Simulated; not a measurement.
# Timings for C3H10AlB: HF and r²SCAN

C3H10AlB (SMILES B[CH]([AlH2])CC) has 15 atoms, and is taken here as neutral and with spin multiplicity 1. A run at the r²SCAN-D4/def2-SVP level (124 basis functions) needed 2.3 s, on 2 threads of an Arm Neoverse V2. Every run below took under ten seconds.

Neighbour distances include: Al–C 2.04 Å, C–C 1.52 to 1.54 Å, B–C 1.53 Å, Al–H 1.55 Å. Single points, run with an electronic-structure code. Hardware for each run: 2 threads of an Arm Neoverse V2.

| Method | Basis | Energy (hartree) | Wall time | Notes |
| --- | --- | --- | --- | --- |
| r²SCAN-D4 | def2-SVP (124 functions) | −387.26596 | 2.3 s | no search from other starts |
| HF | STO-3G (39 functions) | −381.41585 | 0.16 s |  |

No ratio is drawn from the two times, since the runs differ in settings.

The r²SCAN-D4/def2-SVP run was launched with `dft run input.yaml --threads 2 --pin off --max-ram 4350MiB --events-out events.jsonl --progress --plain --runs-dir runs`.

Times are wall-clock times, each measured once on a host shared with other jobs, which makes it rough. The times of the program are those of a development build of December 2026. Unless noted, its times include a search for a lower state from other starts. Results belong to these settings; their convergence is not shown here.
